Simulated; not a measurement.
# C3H9AlO at 11 levels of theory: results, times and hardware

C3H9AlO has 14 atoms, and is taken here as neutral and with spin multiplicity 1. A run at the CCSD(T)/def2-TZVPP level (292 basis functions) finished in 4.8 min, on 4 threads of an Arm Neoverse V1. Every run below took under five minutes.

Neighbour distances include: Al–O 1.93 Å, Al–C 1.95 Å, C–O 1.43 to 1.48 Å, C–C 1.51 Å. Single points, computed with an electronic-structure code. Each one ran with 4 threads of an Arm Neoverse V1.

| Method | Basis | Energy (hartree) | Correlation energy (hartree) | HOMO–LUMO gap (eV) | Dipole (D) | Wall time | Notes |
| --- | --- | --- | --- | --- | --- | --- | --- |
| LDA | def2-TZVPP (292 functions) | −434.69931 | – | 5.11 | – | 1.7 s |  |
| BLYP-D4 | def2-TZVPP (292 functions) | −437.37602 | – | 5.19 | – | 2.9 s |  |
| B97M-V | def2-TZVPP (292 functions) | −437.36742 | – | 5.68 | – | 13 s |  |
| r²SCAN-D4 | def2-TZVPP (292 functions) | −437.29968 | – | 5.83 | 3.15 | 6.5 s | also forces |
| HSE06-D4 | def2-TZVPP (292 functions) | −437.08161 | – | 6.47 | – | 4.1 s |  |
| PBE0-D4 | def2-TZVPP (292 functions) | −437.09957 | – | 7.24 | – | 3.9 s |  |
| ωB97X-V | def2-TZVPP (292 functions) | −437.34278 | – | 11.49 | – | 11 s |  |
| PBE-QIDH | def2-TZVPP (292 functions) | −436.97809 | – | – | – | 8.0 s | 9 frozen orbitals |
| MP2 | def2-QZVPP (568 functions) | −436.59849 | −0.90634 | – | – | 37 s | 9 frozen orbitals |
| RPA@PBE | def2-TZVPP (292 functions) | −437.05444 | −1.43737 | – | – | 7.5 s | 9 frozen orbitals |
| CCSD(T) | def2-TZVPP (292 functions) | −436.60956 | −0.93413 | – | – | 4.8 min | 9 frozen orbitals |

On like hardware and at like settings, PBE-QIDH/def2-TZVPP took about 4.7 times as long as LDA/def2-TZVPP, RPA@PBE/def2-TZVPP about 4.4 times and CCSD(T)/def2-TZVPP about 170 times. No ratio to LDA/def2-TZVPP is drawn for r²SCAN-D4/def2-TZVPP or MP2/def2-QZVPP, since the runs differ in settings.

The CCSD(T)/def2-TZVPP run was launched with `dft run in.yaml --threads 4 --pin off --events-out ev --progress --plain --max-ram 10444MiB`.

Each time is the wall time of a single run on a host shared with other jobs, which makes it rough. The program was a development build of December 2026, and later builds may differ in speed. Unless noted, its times include a search for a lower state from other starts. The results hold for the settings shown, and need not be converged.
